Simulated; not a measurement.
# The cost of calculations on Si2PH2F

Si2PH2F (SMILES F[SiH]=[P+]=[SiH]) has 6 atoms, and is taken here with a charge of +1 and with spin multiplicity 2. A run at the CCSD(T)/def2-SVP level (78 basis functions) needed 9.9 s, on 1 thread of an Intel Xeon at 2.7 GHz. Every run below took under a minute.

Neighbour distances: Si–P 2.13 to 2.14 Å, Si–F 1.60 Å, Si–H 1.48 to 1.50 Å. Single points, computed with an electronic-structure code. Settings: unrestricted. Hardware for each run: 1 thread of an Intel Xeon at 2.7 GHz.

| Method | Basis | Energy (hartree) | Correlation energy (hartree) | Wall time | Notes |
| --- | --- | --- | --- | --- | --- |
| MP2 | def2-TZVPP (185 functions) | −1019.59796 | −0.57634 | 12 s | 16 frozen orbitals |
| CCSD(T) | def2-SVP (78 functions) | −1019.06094 | −0.50074 | 9.9 s | 16 frozen orbitals |

No cost ratio is given, since the runs differ in settings.

Another geometry was used too. Neighbour distances: Si–P 2.14 to 2.17 Å, Si–F 1.61 Å, Si–H 1.45 to 1.48 Å. Single point, computed with an electronic-structure code. Settings: def2-SVP (78 functions); unrestricted; no search from other starts. r²SCAN-D4 took 5.4 s on 1 thread of an Intel Xeon at 2.7 GHz. Result: energy −1020.57411 hartree.

The CCSD(T)/def2-SVP run was launched with `dft run input.yaml --threads 1 --pin off --max-ram 2610MiB --events-out events.jsonl --progress --plain --runs-dir runs`.

Each time is the wall time of a single run on a host shared with other jobs, which makes it rough. The times of the program are those of a development build of December 2026. Unless noted, its times include a search for a lower state from other starts. Results belong to these settings; their convergence is not shown here.
